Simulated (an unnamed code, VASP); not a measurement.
How long does HSE06 take for LaC2?

The system is a crystal of composition LaC2. A run at the HSE06 level (3 atoms, 5×5×5 k mesh) took 36 min in VASP, with 1 MPI rank on an Intel Xeon Platinum 8375C (Ice Lake).

Cell: 3 atoms, space group Immm, edges of 4.163 Å, angles of 122.6°, 108.4° and 98.4°, 17.66 Å³ per atom. Single points with forces and stress, run with VASP 6.6.1. Settings: plane waves to 520 eV with PAW (C, La); no spin polarisation.

Method  k mesh  Gap (eV)  Pressure (GPa)  Largest force (eV/Å)  Wall time  Hardware
LDA     9×9×9   none      −5.6            0.383                 87 s       1 MPI rank, Intel Xeon Platinum 8259CL (Cascade Lake)
r²SCAN  9×9×9   none      −0.6            0.437                 6.6 min    1 MPI rank, Intel Xeon
HSE06   5×5×5   none      −2.1            0.943                 36 min     1 MPI rank, Intel Xeon Platinum 8375C (Ice Lake)
PBE0    5×5×5   none      −2.2            0.978                 81 min     1 MPI rank, AMD EPYC 7R13 (Zen 3)

No ratio to LDA is drawn for r²SCAN, HSE06 or PBE0, since the runs differ in hardware and settings. The times of r²SCAN, HSE06 and PBE0 include a first step with PBE, which took 61 s, 21 s and 43 s. A busy host probably lengthened the run of HSE06.

The starting cell is the same as above. Relaxations at fixed volume, computed with the unnamed code. Settings: no spin polarisation.

Method  Basis        k mesh    Gap (eV)
PBE     PAW, 420 eV  8×8×8     none
r²SCAN  PAW, 500 eV  12×12×12  none

Starting cell: 3 atoms, space group Immm, edges of 4.173 Å, angles of 122.3°, 108.5° and 98.6°, 17.83 Å³ per atom. Relaxation at fixed volume, computed with the unnamed code. Settings: plane waves to 420 eV with PAW; an 8×8×8 k mesh; no spin polarisation. HSE06 result: no gap.

Each step of the HSE06 (VASP) run was launched with:
    mpirun -np 1 vasp_std > vasp.out

Times are wall-clock times, each measured once on a host shared with other jobs, which makes it rough. The unnamed code was a development build of December 2026. Results belong to these settings; their convergence is not shown here.
